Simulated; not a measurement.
# GaNH5F: results and run times by method

GaNH5F has 8 atoms, and is taken here as neutral and with spin multiplicity 1. A geometry optimisation at the PBE0/def2-SVP level (85 basis functions) took 11 s, on 2 threads of an Intel Xeon 6975P-C (Granite Rapids). Every run below took under a minute.

Neighbour distances at the start: Ga–F 1.74 Å, Ga–H 1.56 Å, N–H 1.02 to 1.04 Å. No bond of normal length joins GaH2F and NH3, which come within 2.13 Å. Geometry optimisation, computed with an electronic-structure code. Settings: def2-SVP (85 functions). PBE0 took 11 s on 2 threads of an Intel Xeon 6975P-C (Granite Rapids). Result: energy −2081.73067 hartree, dipole 5.40 D.

Neighbour distances at the start: Ga–F 1.75 Å, Ga–H 1.57 Å, N–H 1.02 to 1.04 Å. No bond of normal length joins GaH2F and NH3, which come within 2.13 Å. Geometry optimisation, computed with an electronic-structure code. Settings: def2-SVP (85 functions). PBE took 8.4 s on 2 threads of an Intel Xeon Platinum 8488C (Sapphire Rapids). Result: energy −2081.67952 hartree, dipole 5.24 D.

The PBE0 run was launched with `dft run input.yaml --threads 2 --pin off --max-ram 3072MiB --backend cpu --events-out ev --progress --plain --runs-dir out`.

Each time is the wall time of a single run on a host shared with other jobs, which makes it rough. The times of the program are those of a development build of December 2026. Unless noted, its times include a search for a lower state from other starts. The results hold for the settings shown, and need not be converged.
